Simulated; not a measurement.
# BSiNH5F: results and run times by method

BSiNH5F (SMILES B[SiH](N)F) has 9 atoms, and is taken here as neutral and with spin multiplicity 1. A run at the CCSD(T)/def2-TZVPP level (205 basis functions) finished in 51 s, on 2 threads of an Intel Xeon Platinum 8488C (Sapphire Rapids). Every run below took under a minute.

Neighbour distances include: Si–F 1.61 Å, Si–N 1.70 Å, B–Si 2.01 Å, Si–H 1.48 Å. Single points, run with an electronic-structure code. Each one ran with 2 threads of an Intel Xeon Platinum 8488C (Sapphire Rapids).

| Method | Basis | Energy (hartree) | Correlation energy (hartree) | HOMO–LUMO gap (eV) | Dipole (D) | Wall time | Notes |
| --- | --- | --- | --- | --- | --- | --- | --- |
| BLYP-D4 | def2-TZVPP (205 functions) | −472.05500 | – | 3.26 | – | 1.7 s |  |
| revPBE-D4 | def2-TZVPP (205 functions) | −471.98050 | – | 3.27 | – | 1.8 s |  |
| B97M-V | def2-TZVPP (205 functions) | −471.98116 | – | 3.76 | – | 6.5 s |  |
| r²SCAN-D4 | def2-TZVPP (205 functions) | −471.97257 | – | 3.82 | 1.99 | 3.2 s | also forces |
| HSE06-D4 | def2-TZVPP (205 functions) | −471.75553 | – | 4.77 | – | 3.0 s |  |
| PBE0-D4 | def2-TZVPP (205 functions) | −471.77165 | – | 5.56 | – | 2.4 s |  |
| ωB97X-V | def2-TZVPP (205 functions) | −471.98889 | – | 10.24 | – | 5.5 s |  |
| PBE-QIDH | def2-TZVPP (205 functions) | −471.66230 | – | – | – | 4.1 s | 8 frozen orbitals |
| MP2 | def2-QZVPP (391 functions) | −471.33349 | −0.73884 | – | – | 16 s | 8 frozen orbitals |
| RPA@PBE | def2-TZVPP (205 functions) | −471.66152 | −1.13564 | – | – | 6.0 s | 8 frozen orbitals |
| CCSD(T) | def2-TZVPP (205 functions) | −471.31863 | −0.74237 | – | – | 51 s | 8 frozen orbitals |

On like hardware and at like settings, PBE-QIDH/def2-TZVPP took about 2.4 times as long as BLYP-D4/def2-TZVPP, RPA@PBE/def2-TZVPP about 3.5 times and CCSD(T)/def2-TZVPP about 30 times. No ratio to BLYP-D4/def2-TZVPP is drawn for r²SCAN-D4/def2-TZVPP or MP2/def2-QZVPP, since the runs differ in settings.

The CCSD(T)/def2-TZVPP run was launched with `dft run in.yaml --threads 2 --pin off --events-out ev --progress --plain --max-ram 4352MiB`.

Times are wall-clock times, each measured once on a shared host, where other jobs can slow it. The program was a development build of December 2026, and later builds may differ in speed. Unless noted, its times include a search for a lower state from other starts. The results hold for the settings shown, and need not be converged.
